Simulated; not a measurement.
# ZrB at 11 levels of theory: results, times and hardware

ZrB has 2 atoms, and is taken here with a charge of +1 and with spin multiplicity 1. A run at the CCSDTQ/def2-TZVP level (71 basis functions) needed 11 s, on one NVIDIA H100 GPU and 5 threads of an AMD EPYC 7R13 (Zen 3).

Neighbour distances: Zr–B 1.90 Å. Single points, computed with an electronic-structure code. Settings: core potential.

| Method | Basis | Energy (hartree) | Correlation energy (hartree) | Wall time | Hardware | Notes |
| --- | --- | --- | --- | --- | --- | --- |
| PBE | def2-TZVP (71 functions) | −71.38337 | – | 22 s | 1 thread, AMD EPYC 7R13 (Zen 3) | unrestricted |
| r²SCAN | def2-TZVP (71 functions) | −71.41482 | – | 52 s | 1 thread, AMD EPYC 7R13 (Zen 3) | unrestricted |
| HF | def2-TZVP (71 functions) | −70.77253 | – | 15 s | 1 thread, AMD EPYC 7R13 (Zen 3) | unrestricted |
| B3LYP | def2-TZVP (71 functions) | −71.42744 | – | 17 s | 1 thread, AMD EPYC 7R13 (Zen 3) | unrestricted |
| PBE0 | def2-TZVP (71 functions) | −71.36291 | – | 16 s | 1 thread, AMD EPYC 7R13 (Zen 3) | unrestricted |
| ωB97M-V | def2-TZVP (71 functions) | −71.31751 | – | 20 s | 1 thread, AMD EPYC 7R13 (Zen 3) | unrestricted |
| B2PLYP | def2-TZVP (71 functions) | −71.23045 | – | 28 s | 1 thread, AMD EPYC 7R13 (Zen 3) | 5 frozen orbitals; unrestricted |
| RPA@PBE | def2-TZVP (71 functions) | −71.03002 | −0.28244 | 28 s | 1 thread, AMD EPYC 7R13 (Zen 3) | 5 frozen orbitals; unrestricted |
| CCSD(T) | def2-TZVP (71 functions) | −70.94620 | −0.18819 | 2.7 s | 1 thread, AMD EPYC 7R13 (Zen 3) | 5 frozen orbitals |
| CCSD(T) | def2-QZVPP (138 functions) | −70.96159 | −0.20041 | 6.0 s | 1 × NVIDIA H100 + 2 threads, AMD EPYC 7R13 (Zen 3) | 5 frozen orbitals |
| CCSDT(Q) | def2-TZVP (71 functions) | −70.94906 | −0.19104 | 22 s | 1 thread, AMD EPYC 7R13 (Zen 3) | 5 frozen orbitals |
| CCSDTQ | def2-TZVP (71 functions) | −70.94898 | −0.19097 | 11 s | 1 × NVIDIA H100 + 5 threads, AMD EPYC 7R13 (Zen 3) | 5 frozen orbitals |

No ratio to PBE/def2-TZVP is drawn for the higher levels, because of different hardware or settings or searches for a lower state. ⟨S²⟩ of the unrestricted determinant reaches 2.13, against 0.00 for a pure spin state. CCSDTQ/def2-TZVP lies 2.78 millihartree below CCSD(T)/def2-TZVP.

The CCSDTQ/def2-TZVP run was launched with `dft run in.yaml --threads 5 --pin off --events-out ev --progress --plain --max-ram 82944MiB --backend cuda --devices 0, --max-vram 75GiB`.

Each time is the wall time of a single run on a host shared with other jobs, which makes it rough. Other jobs may have used the GPU too. The program was a development build of December 2026, and later builds may differ in speed. Unless noted, its times include a search for a lower state from other starts. The results hold for the settings shown, and need not be converged.
